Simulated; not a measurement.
# CdO: results and run times by method

The system is a periodic cell of composition CdO. A run at the HSE06 level (96 atoms, 1×1×1 k mesh) finished in 2.7 min, on one NVIDIA GB300 GPU and 8 threads of an Arm Neoverse V2. Every run below took under five minutes.

Cell: 96 atoms, space group P6_3mc, edges of 10.869, 12.551 and 11.321 Å, angles of 90°, 16.09 Å³ per atom. Single points with forces, populations and analysis of states, run with an electronic-structure code. Settings: a 1×1×1 k mesh; no spin polarisation. Each run used one NVIDIA GB300 GPU and 8 threads of an Arm Neoverse V2.
- r²SCAN (plane waves to 500 eV with PAW): 14 s; gap 0.15 eV, largest force 0.019 eV/Å
- HSE06 (plane waves to 420 eV with PAW): 2.7 min; gap 1.13 eV, largest force 0.012 eV/Å

No cost ratio is given, since the runs differ in settings.

The HSE06 run was launched with `dft run in.yaml --threads 8 --pin off --max-ram 76000MiB --runs-dir r --events-out ev --progress --plain --backend cuda --devices 0,`.

Times are wall-clock times, each measured once on a host shared with other jobs, which makes it rough. Other jobs may have used the GPU too. The times of the program are those of a development build of December 2026. Gaps are read on the k mesh, which can miss the band edges. Results belong to these settings; their convergence is not shown here.
